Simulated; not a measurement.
# How long does PBE0 take for LiBSiNH3?

LiBSiNH3 has 7 atoms, and is taken here as neutral and with spin multiplicity 3, which need not be its ground state. A run at the PBE0/def2-TZVPD level (161 basis functions) finished in 7.5 s, on 2 threads of an Arm Neoverse V2. Every run below took under ten seconds.

Neighbour distances include: Si–N 1.68 Å, Li–Si 2.34 Å, B–N 1.38 Å, Li–N 1.90 Å. Single point, computed with an electronic-structure code. Settings: def2-TZVPD (161 functions); unrestricted. PBE0 took 7.5 s on 2 threads of an Arm Neoverse V2. Result: energy −378.14032 hartree.

Another geometry was used too. Neighbour distances include: Si–N 1.67 Å, Li–Si 2.42 Å, B–N 1.38 Å, Li–N 1.95 Å. Single point, run with an electronic-structure code. Settings: def2-SVP (70 functions); unrestricted; no search from other starts. r²SCAN-D4 took 2.4 s on 2 threads of an Arm Neoverse V2. Result: energy −378.11451 hartree.

The PBE0/def2-TZVPD run was launched with `dft run input.yaml --threads 2 --pin off --max-ram 4350MiB --events-out events.jsonl --progress --plain --runs-dir runs`.

Times are wall-clock times, each measured once on a shared host, where other jobs can slow it. The times of the program are those of a development build of December 2026. Unless noted, its times include a search for a lower state from other starts. Results belong to these settings; their convergence is not shown here.
